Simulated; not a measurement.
# Timings for Mo3Bi: PBE and r²SCAN

The system is a crystal of composition Mo3Bi. A run at the r²SCAN level (4 atoms, 12×12×6 k mesh) finished in 34 s, on 1 thread of an Intel Xeon at 2.7 GHz. Every run below took under five minutes.

Cell: 4 atoms, space group P4/mmm, edges of 3.177, 3.177 and 7.392 Å, angles of 90°, 18.65 Å³ per atom. Single points with forces and stress, run with an electronic-structure code. Settings: a 12×12×6 k mesh; no spin polarisation. Each run used 1 thread of an Intel Xeon at 2.7 GHz.

| Method | Basis | Gap (eV) | Pressure (GPa) | Largest force (eV/Å) | Wall time | Notes |
| --- | --- | --- | --- | --- | --- | --- |
| PBE | PAW, 420 eV | none | 0.0 | 0.001 | 80 s | also bands on a path, DOS, Bader charges, populations and fields on a grid |
| r²SCAN | PAW, 500 eV | none | −2.4 | 0.074 | 34 s |  |

No cost ratio is given, since the runs differ in settings.

The r²SCAN run was launched with `dft run input.yaml --threads 1 --pin off --max-ram 2560MiB --backend cpu --events-out ev --progress --plain --runs-dir out`.

Times are wall-clock times, each measured once on a host shared with other jobs, which makes it rough. The program was a development build of December 2026, and later builds may differ in speed. The results hold for the settings shown, and need not be converged.
